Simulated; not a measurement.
# Timings for MgTe2: PBE, PBE0 and more

MgTe2 has 3 atoms, and is taken here with a charge of −1 and with spin multiplicity 2. A run at the PBE0-D4/def2-TZVPD level (153 basis functions) needed 3.3 s, on 4 threads of an Arm Neoverse V2, building on an earlier run. Every run below took under ten seconds.

Neighbour distances: Te–Te 2.97 Å, Mg–Te 2.59 Å. Single points, computed with an electronic-structure code. Settings: def2-TZVPD (153 functions); unrestricted; no search from other starts; core potential; started from an earlier run. Each one ran with 4 threads of an Arm Neoverse V2.
- PBE-D4: 1.9 s; energy −736.13311 hartree
- r²SCAN-D4: 4.4 s; energy −736.45127 hartree
- PBE0-D4: 3.3 s; energy −736.18707 hartree

No ratio to PBE-D4 is drawn for r²SCAN-D4 or PBE0-D4, because of a start from an earlier run. The highest filled level lies above zero in at least one run, where the extra charge is then held only by the finite basis.

The PBE0-D4 run was launched with `dft run in.yaml --threads 4 --pin off --events-out ev --progress --plain --max-ram 3916MiB`.

Each time is the wall time of a single run on a host shared with other jobs, which makes it rough. The program was a development build of December 2026, and later builds may differ in speed. The results hold for the settings shown, and need not be converged.
